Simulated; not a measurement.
# C2H3AlGe at 2 levels of theory: results, times and hardware

C2H3AlGe has 7 atoms, and is taken here as neutral and with spin multiplicity 3, which need not be its ground state. A run at the r²SCAN-D4/def2-SVP level (93 basis functions) needed 3.3 s, on 2 threads of an Arm Neoverse V2. Every run below took under ten seconds.

Neighbour distances include: Al–Ge 2.45 Å, Ge–C 2.01 Å, Al–C 2.14 Å, C–C 1.23 Å. Single points, computed with an electronic-structure code. Settings: unrestricted. Each run used 2 threads of an Arm Neoverse V2.
- r²SCAN-D4 (def2-SVP, 93 functions; no search from other starts): 3.3 s; energy −2396.84334 hartree
- HF (STO-3G, 40 functions): 0.34 s; energy −2367.16293 hartree

No cost ratio is given, since the runs differ in settings. ⟨S²⟩ of the unrestricted determinant reaches 2.35, against 2.00 for a pure spin state.

The r²SCAN-D4/def2-SVP run was launched with `dft run input.yaml --threads 2 --pin off --max-ram 4350MiB --events-out events.jsonl --progress --plain --runs-dir runs`.

Times are wall-clock times, each measured once on a host shared with other jobs, which makes it rough. The times of the program are those of a development build of December 2026. Unless noted, its times include a search for a lower state from other starts. The results hold for the settings shown, and need not be converged.
